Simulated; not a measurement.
# C3H5BrF: results and run times by method

C3H5BrF has 10 atoms, and is taken here with a charge of +1 and with spin multiplicity 1. A run at the r²SCAN-D4/def2-SVP level (113 basis functions) finished in 1.1 s, on 2 threads of an Intel Xeon 6975P-C (Granite Rapids). Every run below took under ten seconds.

Neighbour distances: C–F 1.40 Å, C–C 1.29 Å, Br–H 1.42 to 1.43 Å, C–H 1.08 Å. No bond of normal length joins C3H3F and H2Br, which come within 2.27 Å. Single points, run with an electronic-structure code. Each one ran with 2 threads of an Intel Xeon 6975P-C (Granite Rapids).
- r²SCAN-D4 (def2-SVP, 113 functions; no search from other starts): 1.1 s; energy −2790.28715 hartree
- HF (STO-3G, 43 functions): 0.18 s; energy −2757.38839 hartree

No cost ratio is given, since the runs differ in settings.

The r²SCAN-D4/def2-SVP run was launched with `dft run input.yaml --threads 2 --pin off --max-ram 4350MiB --events-out events.jsonl --progress --plain --runs-dir runs`.

Times are wall-clock times, each measured once on a shared host, where other jobs can slow it. The times of the program are those of a development build of December 2026. Unless noted, its times include a search for a lower state from other starts. Results belong to these settings; their convergence is not shown here.
